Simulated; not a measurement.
# CH6FSi2 at 2 levels of theory: results, times and hardware

CH6FSi2 (SMILES C[SiH2][SiH]F) has 10 atoms, and is taken here as neutral and with spin multiplicity 2. A run at the r²SCAN-D4/def2-SVP level (94 basis functions) took 2.8 s, on 2 threads of an Arm Neoverse V1. Every run below took under ten seconds.

Neighbour distances include: Si–Si 2.28 Å, Si–F 1.64 Å, Si–C 1.90 Å, Si–H 1.46 to 1.48 Å. Single points, run with an electronic-structure code. Settings: unrestricted. Hardware for each run: 2 threads of an Arm Neoverse V1.

| Method | Basis | Energy (hartree) | Wall time | Notes |
| --- | --- | --- | --- | --- |
| r²SCAN-D4 | def2-SVP (94 functions) | −720.13111 | 2.8 s | no search from other starts |
| HF | STO-3G (34 functions) | −710.12809 | 0.16 s |  |

No ratio is drawn from the two times, since the runs differ in settings.

The r²SCAN-D4/def2-SVP run was launched with `dft run input.yaml --threads 2 --pin off --max-ram 4350MiB --events-out events.jsonl --progress --plain --runs-dir runs`.

Each time is the wall time of a single run on a shared host, where other jobs can slow it. The times of the program are those of a development build of December 2026. Unless noted, its times include a search for a lower state from other starts. Results belong to these settings; their convergence is not shown here.
